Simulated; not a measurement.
# C9H24GeSi at 4 levels of theory: results, times and hardware

C9H24GeSi has 35 atoms, and is taken here as neutral and with spin multiplicity 1. A run at the MP2/def2-SVP level (296 basis functions) finished in 20 s, on 4 threads of an Arm Neoverse V1, building on an earlier run. Every run below took under a minute.

Neighbour distances include: Ge–Si 2.40 Å, Ge–C 1.99 Å, Si–C 1.90 Å, C–C 1.53 Å. Single points, run with an electronic-structure code. Settings: no search from other starts; started from an earlier run. Hardware for each run: 4 threads of an Arm Neoverse V1.

| Method | Basis | Energy (hartree) | Correlation energy (hartree) | HOMO–LUMO gap (eV) | Wall time | Notes |
| --- | --- | --- | --- | --- | --- | --- |
| PBE-D4 | def2-SVP (296 functions) | −2722.38900 | – | 5.92 | 8.5 s |  |
| r²SCAN-D4 | def2-TZVP (508 functions) | −2723.84504 | – | 6.17 | 34 s |  |
| PBE0-D4 | def2-SVP (296 functions) | −2722.55817 | – | 7.84 | 18 s |  |
| MP2 | def2-SVP (296 functions) | −2720.17172 | −1.65357 | – | 20 s | 23 frozen orbitals |

No ratio to PBE-D4/def2-SVP is drawn for r²SCAN-D4/def2-TZVP, PBE0-D4/def2-SVP or MP2/def2-SVP, because of different settings or a start from an earlier run.

The MP2/def2-SVP run was launched with `dft run in.yaml --threads 4 --pin off --events-out ev --progress --plain --max-ram 6963MiB`.

Each time is the wall time of a single run on a host shared with other jobs, which makes it rough. The times of the program are those of a development build of December 2026. Results belong to these settings; their convergence is not shown here.
